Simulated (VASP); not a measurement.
# The cost of calculations on PrAl2

The system is a crystal of composition PrAl2. A run at the r²SCAN level (6 atoms, 7×7×7 k mesh) took 54 min in VASP, with 1 MPI rank on an Intel Xeon (Emerald Rapids).

Cell: 6 atoms, space group Fd-3m, edges of 5.702 Å, angles of 60°, 21.85 Å³ per atom. Single points with populations, run with VASP 6.6.1. Settings: a 7×7×7 k mesh; spin-polarised.

| Method | Basis | Gap (eV) | Pressure (GPa) | Net moment (μB) | Wall time | Hardware | Notes |
| --- | --- | --- | --- | --- | --- | --- | --- |
| LDA+U | PAW (Al, Pr), 520 eV | none | −6.7 | 4.65 | 7.9 min | 1 MPI rank, AMD EPYC (Zen 5) | U = 6 eV on Pr; also field gradients |
| PBEsol+U | PAW (Al, Pr), 600 eV | none | −6.5 | 0.00 | 12 min | 1 MPI rank, Intel Xeon Platinum 8488C (Sapphire Rapids) | U = 6 eV on Pr; also fields on a grid |
| r²SCAN | PAW (Al, Pr), 800 eV | none | −1.5 | 4.88 | 54 min | 1 MPI rank, Intel Xeon (Emerald Rapids) | also field gradients |

No ratio to LDA+U is drawn for r²SCAN, since the runs differ in hardware and settings. The time of r²SCAN includes a first step with PBE, which took 11 min.

Each step of the r²SCAN run was launched with `mpirun -np 1 vasp_std > vasp.out`.

Each time is the wall time of a single run on a shared host, where other jobs can slow it. Some runs may not have reached the lowest state. Results belong to these settings; their convergence is not shown here.
